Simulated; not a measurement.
# The cost of calculations on In2Te3

In2Te3 has 5 atoms, and is taken here with a charge of +1 and with spin multiplicity 2. A run at the CCSD(T)/def2-SVP level (130 basis functions) finished in 80 s, on 4 threads of an Arm Neoverse V2, building on an earlier run.

Neighbour distances: Te–Te 2.79 Å, In–Te 3.15 to 3.30 Å. Single points, run with an electronic-structure code. Settings: unrestricted; no search from other starts; core potential. Each one ran with 4 threads of an Arm Neoverse V2.

| Method | Basis | Energy (hartree) | Correlation energy (hartree) | Wall time | Notes |
| --- | --- | --- | --- | --- | --- |
| PBE-D4 | def2-TZVP (250 functions) | −1184.33151 | – | 11 s | started from an earlier run |
| r²SCAN-D4 | def2-TZVP (250 functions) | −1184.77093 | – | 25 s | started from an earlier run |
| PBE0-D4 | def2-TZVP (250 functions) | −1184.36102 | – | 37 s |  |
| CCSD(T) | def2-SVP (130 functions) | −1179.89252 | −0.54720 | 80 s | 20 frozen orbitals; started from an earlier run |

No ratio to PBE-D4/def2-TZVP is drawn for r²SCAN-D4/def2-TZVP, PBE0-D4/def2-TZVP or CCSD(T)/def2-SVP, because of different settings or a start from an earlier run.

The CCSD(T)/def2-SVP run was launched with `dft run in.yaml --threads 4 --pin off --events-out ev --progress --plain --max-ram 4787MiB`.

Times are wall-clock times, each measured once on a host shared with other jobs, which makes it rough. The program was a development build of December 2026, and later builds may differ in speed. The results hold for the settings shown, and need not be converged.
